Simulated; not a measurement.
# Timings for Ge2N2H6: PBE, PBE0 and more

Ge2N2H6 has 10 atoms, and is taken here with a charge of +1 and with spin multiplicity 2. A run at the PBE0-D4/def2-TZVP level (194 basis functions) finished in 6.0 s, on 4 threads of an Arm Neoverse V2, building on an earlier run. Every run below took under ten seconds.

Neighbour distances: Ge–Ge 2.73 Å, Ge–N 1.86 Å, Ge–H 1.55 Å, N–H 1.02 Å. Single points, computed with an electronic-structure code. Settings: def2-TZVP (194 functions); unrestricted; no search from other starts; started from an earlier run. Hardware for each run: 4 threads of an Arm Neoverse V2.

| Method | Energy (hartree) | Wall time |
| --- | --- | --- |
| PBE-D4 | −4266.11344 | 3.3 s |
| r²SCAN-D4 | −4266.79419 | 9.0 s |
| PBE0-D4 | −4266.21650 | 6.0 s |

No ratio to PBE-D4 is drawn for r²SCAN-D4 or PBE0-D4, because of a start from an earlier run.

The PBE0-D4 run was launched with `dft run in.yaml --threads 4 --pin off --events-out ev --progress --plain --max-ram 3916MiB`.

Each time is the wall time of a single run on a shared host, where other jobs can slow it. The times of the program are those of a development build of December 2026. The results hold for the settings shown, and need not be converged.
